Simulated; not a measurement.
# Timings for C4H12MoS: PBE, PBE0 and more

C4H12MoS has 18 atoms, and is taken here with a charge of +1 and with spin multiplicity 2. A run at the PBE0-D4/def2-TZVP level (273 basis functions) took 45 s, on 4 threads of an Arm Neoverse V1.

Neighbour distances: Mo–S 2.12 Å, Mo–C 2.11 to 2.19 Å, C–H 1.10 to 1.12 Å. Single points, computed with an electronic-structure code. Settings: def2-TZVP (273 functions); unrestricted; no search from other starts; core potential. Hardware for each run: 4 threads of an Arm Neoverse V1.

| Method | Energy (hartree) | Wall time | Notes |
| --- | --- | --- | --- |
| PBE-D4 | −625.45194 | 11 s | started from an earlier run |
| B97M-V | −625.69869 | 46 s | started from an earlier run |
| PBE0-D4 | −625.43650 | 45 s |  |

No ratio to PBE-D4 is drawn for B97M-V or PBE0-D4, because of different settings or a start from an earlier run.

The PBE0-D4 run was launched with `dft run in.yaml --threads 4 --pin off --events-out ev --progress --plain --max-ram 4787MiB`.

Times are wall-clock times, each measured once on a shared host, where other jobs can slow it. The program was a development build of December 2026, and later builds may differ in speed. Results belong to these settings; their convergence is not shown here.
